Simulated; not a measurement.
# The cost of calculations on CH5GeInO

CH5GeInO has 9 atoms, and is taken here as neutral and with spin multiplicity 3, which need not be its ground state. A run at the PBE0/def2-TZVPD level (232 basis functions) took 4.5 min, on 2 threads of an Intel Xeon at 2.7 GHz.

Neighbour distances include: In–O 2.03 Å, Ge–O 1.77 Å, Ge–C 1.96 Å, Ge–H 1.55 Å. Single point, computed with an electronic-structure code. Settings: def2-TZVPD (232 functions); unrestricted; core potential. PBE0 took 4.5 min on 2 threads of an Intel Xeon at 2.7 GHz. Result: energy −2383.06129 hartree.

Another geometry was used too. Neighbour distances include: In–O 2.01 Å, Ge–O 1.72 Å, Ge–C 1.97 Å, Ge–H 1.52 Å. Single point, computed with an electronic-structure code. Settings: def2-SVP (111 functions); unrestricted; no search from other starts; core potential. r²SCAN-D4 took 18 s on 2 threads of an Intel Xeon at 2.7 GHz. Result: energy −2383.05014 hartree.

The PBE0/def2-TZVPD run was launched with `dft run input.yaml --threads 2 --pin off --max-ram 4350MiB --events-out events.jsonl --progress --plain --runs-dir runs`.

Times are wall-clock times, each measured once on a shared host, where other jobs can slow it. The times of the program are those of a development build of December 2026. Unless noted, its times include a search for a lower state from other starts. Results belong to these settings; their convergence is not shown here.
